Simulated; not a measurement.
# Timings for Be13O13: PBE and PBE0

Be13O13 has 26 atoms, and is taken here as neutral and with spin multiplicity 3, which need not be its ground state. A run at the PBE0-D4/def2-TZVP level (650 basis functions) finished in 14 s, on one NVIDIA H100 GPU and 2 threads of an AMD EPYC 7R13 (Zen 3).

Neighbour distances: Be–O 1.43 to 1.72 Å, Be–Be 2.03 to 2.28 Å. Single points, computed with an electronic-structure code. Settings: def2-TZVP (650 functions); unrestricted; no search from other starts; density fitting. Hardware for each run: one NVIDIA H100 GPU and 2 threads of an AMD EPYC 7R13 (Zen 3).

| Method | Energy (hartree) | Wall time | Notes |
| --- | --- | --- | --- |
| PBE-D4 | −1170.42168 | 11 s | started from an earlier run |
| PBE0-D4 | −1170.44238 | 14 s |  |

No ratio is drawn from the two times, since the runs differ in settings.

The PBE0-D4 run was launched with `dft run in.yaml --threads 2 --pin off --events-out ev --progress --plain --max-ram 22528MiB --backend cuda --devices 0, --max-vram 18GiB`.

Times are wall-clock times, each measured once on a host shared with other jobs, which makes it rough. Other jobs may have used the GPU too. The times of the program are those of a development build of December 2026. The results hold for the settings shown, and need not be converged.
